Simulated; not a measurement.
# CAlClO at 3 levels of theory: results, times and hardware

CAlClO has 4 atoms, and is taken here with a charge of −1 and with spin multiplicity 2. A run at the MP2/def2-TZVPPD level (176 basis functions) took 30 s, on 2 threads of an Intel Xeon 6975P-C (Granite Rapids). Every run below took under a minute.

Neighbour distances: Al–Cl 2.20 Å, Al–O 1.66 Å, Al–C 1.98 Å. Single points, run with an electronic-structure code. Settings: unrestricted. Hardware for each run: 2 threads of an Intel Xeon 6975P-C (Granite Rapids).

| Method | Basis | Energy (hartree) | Correlation energy (hartree) | Wall time | Notes |
| --- | --- | --- | --- | --- | --- |
| PBE0 | def2-TZVPD (166 functions) | −815.59009 | – | 16 s | also forces |
| MP2 | def2-TZVPPD (176 functions) | −814.79113 | −0.59990 | 30 s | 12 frozen orbitals |

No cost ratio is given, since the runs differ in settings. ⟨S²⟩ of the unrestricted determinant reaches 1.55, against 0.75 for a pure spin state.

Another geometry was used too. Neighbour distances: Al–Cl 2.14 Å, Al–O 1.61 Å, Al–C 1.94 Å. Single point, computed with an electronic-structure code. Settings: def2-SVPD (94 functions); unrestricted; no search from other starts. r²SCAN-D4 took 2.5 s on 2 threads of an Intel Xeon 6975P-C (Granite Rapids). Result: energy −815.50916 hartree.

⟨S²⟩ of the unrestricted determinant reaches 1.43, against 0.75 for a pure spin state.

The MP2/def2-TZVPPD run was launched with `dft run input.yaml --threads 2 --pin off --max-ram 4350MiB --events-out events.jsonl --progress --plain --runs-dir runs`.

Times are wall-clock times, each measured once on a shared host, where other jobs can slow it. The program was a development build of December 2026, and later builds may differ in speed. Unless noted, its times include a search for a lower state from other starts. Results belong to these settings; their convergence is not shown here.
